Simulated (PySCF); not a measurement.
# C5H7ClO3 at 2 levels of theory: results, times and hardware

C5H7ClO3 (SMILES COC(=CCCl)C(=O)O) has 16 atoms, and is taken here as neutral and with spin multiplicity 1. A TDDFT calculation at the PBE0/def2-SVPD level (252 basis functions) needed 59 s in PySCF, on 1 thread of an Intel Xeon Platinum 8259CL (Cascade Lake). Every run below took under five minutes.

Neighbour distances include: C–Cl 1.80 Å, C–O 1.21 to 1.41 Å, C–C 1.34 to 1.49 Å, O–H 0.97 Å. TDDFT calculations with polarisability, run with PySCF 2.14.0 (with in-house routines). Settings: density fitting. Hardware for each run: 1 thread of an Intel Xeon Platinum 8259CL (Cascade Lake).

| Method | Basis | Lowest singlet excitation (eV) | HOMO–LUMO gap (eV) | Wall time | Notes |
| --- | --- | --- | --- | --- | --- |
| BHandHLYP | 6-31++G** (208 functions) | 5.40 | 7.80 | 43 s | 3 singlets |
| PBE0 | def2-SVPD (252 functions) | 4.83 | 5.61 | 59 s | 3 singlets and 2 triplets; continuum solvent, dichloromethane |

No ratio is drawn from the two times, since the runs differ in settings.

Each time is the wall time of a single run on a shared host, where other jobs can slow it. Results belong to these settings; their convergence is not shown here.
